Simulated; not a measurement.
# CaTi2N2: results and run times by method

The system is a crystal of composition CaTi2N2. A run at the r²SCAN level (5 atoms, 14×14×14 k mesh) took 17 s, on 1 thread of an AMD EPYC 9R45 (Zen 5). Every run below took under a minute.

Cell: 5 atoms, space group I4/mmm, edges of 7.521 Å, angles of 156.8°, 156.8° and 33°, 13.18 Å³ per atom. Single points with forces and stress, run with an electronic-structure code. Settings: a 14×14×14 k mesh; no spin polarisation. Hardware for each run: 1 thread of an AMD EPYC 9R45 (Zen 5).

| Method | Basis | Gap (eV) | Pressure (GPa) | Largest force (eV/Å) | Wall time | Notes |
| --- | --- | --- | --- | --- | --- | --- |
| PBE | PAW, 420 eV | none | 0.0 | 0.003 | 44 s | also bands on a path, DOS, Bader charges, populations and fields on a grid |
| r²SCAN | PAW, 500 eV | none | −1.7 | 0.091 | 17 s |  |

No cost ratio is given, since the runs differ in settings.

The r²SCAN run was launched with `dft run input.yaml --threads 1 --pin off --max-ram 2560MiB --backend cpu --events-out ev --progress --plain --runs-dir out`.

Times are wall-clock times, each measured once on a host shared with other jobs, which makes it rough. The times of the program are those of a development build of December 2026. The results hold for the settings shown, and need not be converged.
